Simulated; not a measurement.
# How long does r²SCAN take for Ga4BiSb3?

The system is a crystal of composition Ga4BiSb3. A run at the r²SCAN level (8 atoms, 6×4×4 k mesh) needed 72 s, on 2 threads of an Arm Neoverse V1. Every run below took under five minutes.

Cell: 8 atoms, space group Pmm2, edges of 4.379, 8.757 and 6.181 Å, angles of 90°, 29.63 Å³ per atom. Single points with forces, stress and bands on a path, run with an electronic-structure code. Settings: a 6×4×4 k mesh; no spin polarisation. Each one ran with 2 threads of an Arm Neoverse V1.

| Method | Basis | Gap (eV) | Pressure (GPa) | Largest force (eV/Å) | Wall time |
| --- | --- | --- | --- | --- | --- |
| PBE | PAW, 420 eV | none | 1.9 | 0.020 | 33 s |
| r²SCAN | PAW, 500 eV | none | 0.0 | 0.001 | 72 s |

No cost ratio is given, since the runs differ in settings.

The r²SCAN run was launched with `dft run input.yaml --threads 2 --pin off --max-ram 3686MiB --backend cpu --events-out ev --progress --plain --runs-dir out`.

Each time is the wall time of a single run on a host shared with other jobs, which makes it rough. The times of the program are those of a development build of December 2026. Results belong to these settings; their convergence is not shown here.
